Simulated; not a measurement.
# How long does HSE06 take for W32S64F?

The system is a supercell of composition W32S64F. A run at the HSE06 level (97 atoms, 1×1×1 shifted k mesh) needed 90 s, on one NVIDIA H100 GPU and 4 threads of an AMD EPYC 7R13 (Zen 3). Every run below took under five minutes.

Cell: 97 atoms, edges of 12.508, 12.508 and 12.165 Å, angles of 90°, 90° and 120°, 16.99 Å³ per atom. Single points with forces, computed with an electronic-structure code. Settings: a 1×1×1 shifted k mesh; spin-polarised; total moment held. Each run used one NVIDIA H100 GPU and 4 threads of an AMD EPYC 7R13 (Zen 3).

| Method | Basis | Gap (eV) | Largest force (eV/Å) | Net moment (μB) | Wall time |
| --- | --- | --- | --- | --- | --- |
| r²SCAN | PAW (an earlier set), 500 eV | 0.05 | 0.296 | 1.00 | 8.8 s |
| HSE06 | PAW (an earlier set), 420 eV | 0.20 | 0.515 | 1.00 | 90 s |

No ratio is drawn from the two times, since the runs differ in settings. At one k point in this cell, the results of HSE06 may be off.

Times are wall-clock times, each measured once on a host shared with other jobs, which makes it rough. Other jobs may have used the GPU too. The program was a development build of December 2026, and later builds may differ in speed. With spin, its times can include a search for a lower state. Gaps lie between the cell's highest filled and lowest empty level on the k mesh. The results hold for the settings shown, and need not be converged.
